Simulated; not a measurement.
# Timings for CH4AlO: r²SCAN, CCSD(T) and more

CH4AlO (SMILES C[O][AlH+]) has 7 atoms, and is taken here with a charge of +1 and with spin multiplicity 1. A run at the CCSD(T)/def2-TZVPP level (160 basis functions) needed 13 s, on 2 threads of an Arm Neoverse V1.

Neighbour distances: Al–O 1.60 Å, C–O 1.46 Å, Al–H 1.51 Å, C–H 1.09 Å. Single points, computed with an electronic-structure code. Hardware for each run: 2 threads of an Arm Neoverse V1.
- r²SCAN-D4 (def2-SVP, 66 functions; no search from other starts): 0.89 s; energy −357.63891 hartree
- HF (STO-3G, 23 functions): 0.08 s; energy −352.43860 hartree

No ratio is drawn from the two times, since the runs differ in settings.

Another geometry was used too. Neighbour distances: Al–O 1.59 Å, C–O 1.43 Å, Al–H 1.54 Å, C–H 1.09 Å. Single point, computed with an electronic-structure code. Settings: def2-TZVPP (160 functions). CCSD(T) (7 frozen orbitals) took 13 s on 2 threads of an Arm Neoverse V1. Result: energy −357.30417 hartree, correlation energy −0.50437 hartree.

The CCSD(T)/def2-TZVPP run was launched with `dft run input.yaml --threads 2 --pin off --max-ram 4350MiB --events-out events.jsonl --progress --plain --runs-dir runs`.

Each time is the wall time of a single run on a shared host, where other jobs can slow it. The times of the program are those of a development build of December 2026. Unless noted, its times include a search for a lower state from other starts. Results belong to these settings; their convergence is not shown here.
